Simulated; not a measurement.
The cost of calculations on Hf6Ga2O15

The system is a periodic cell of composition Hf6Ga2O15. A relaxation of cell and atoms at the r²SCAN level (23 atoms, 2×4×4 k mesh) took 2.0 min, on 8 threads of an AMD EPYC 9R45 (Zen 5). Every run below took under five minutes.

Starting cell: 23 atoms, space group Cmm2, edges of 10.064, 5.032 and 5.032 Å, angles of 90°, 11.08 Å³ per atom. Relaxations of cell and atoms, computed with an electronic-structure code. Settings: a 2×4×4 k mesh; no spin polarisation.

Method  Basis                         Relaxed volume (Å³/atom)  Gap (eV)  Wall time  Hardware
PBE     PAW (an earlier set), 420 eV  11.88                     2.30      88 s       8 threads, Intel Xeon 6975P-C (Granite Rapids)
PBEsol  PAW (an earlier set), 420 eV  11.35                     2.35      72 s       8 threads, Intel Xeon 6975P-C (Granite Rapids)
r²SCAN  PAW (an earlier set), 500 eV  11.51                     2.93      2.0 min    8 threads, AMD EPYC 9R45 (Zen 5)

No ratio to PBE is drawn for r²SCAN, since the runs differ in hardware and settings.

The r²SCAN run was launched with:
    dft run input.yaml --threads 8 --pin off --max-ram 24576MiB --backend cpu --events-out ev --progress --plain --runs-dir out

Times are wall-clock times, each measured once on a host shared with other jobs, which makes it rough. The program was a development build of December 2026, and later builds may differ in speed. Gaps are read on the k mesh, which can miss the band edges. Results belong to these settings; their convergence is not shown here.
